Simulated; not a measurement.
# C5H12S at 2 levels of theory: results, times and hardware

C5H12S has 18 atoms, and is taken here with a charge of −1 and with spin multiplicity 2. A run at the ωB97M-V/6-31G* level (118 basis functions) took 97 s, on 1 thread of an Arm Neoverse V2. Every run below took under five minutes.

Neighbour distances: C–S 1.81 Å, C–C 1.52 to 1.53 Å, S–H 1.34 Å, C–H 1.09 Å. Single point, run with an electronic-structure code. Settings: 6-31G* (118 functions); unrestricted. ωB97M-V took 97 s on 1 thread of an Arm Neoverse V2. Result: energy −595.66362 hartree.

Neighbour distances: C–S 1.81 Å, C–C 1.52 to 1.53 Å, S–H 1.34 Å, C–H 1.09 Å. Single point, run with an electronic-structure code. Settings: def2-SVPD (223 functions); unrestricted. revPBE-D4 took 33 s on 2 threads of an AMD EPYC 7R13 (Zen 3). Result: energy −595.57449 hartree.

The ωB97M-V/6-31G* run was launched with `dft run in.yaml --threads 1 --pin off --max-ram 3480MiB --events-out events.jsonl --progress --plain --runs-dir runs`.

Times are wall-clock times, each measured once on a shared host, where other jobs can slow it. The times of the program are those of a development build of December 2026. Unless noted, its times include a search for a lower state from other starts. The results hold for the settings shown, and need not be converged.
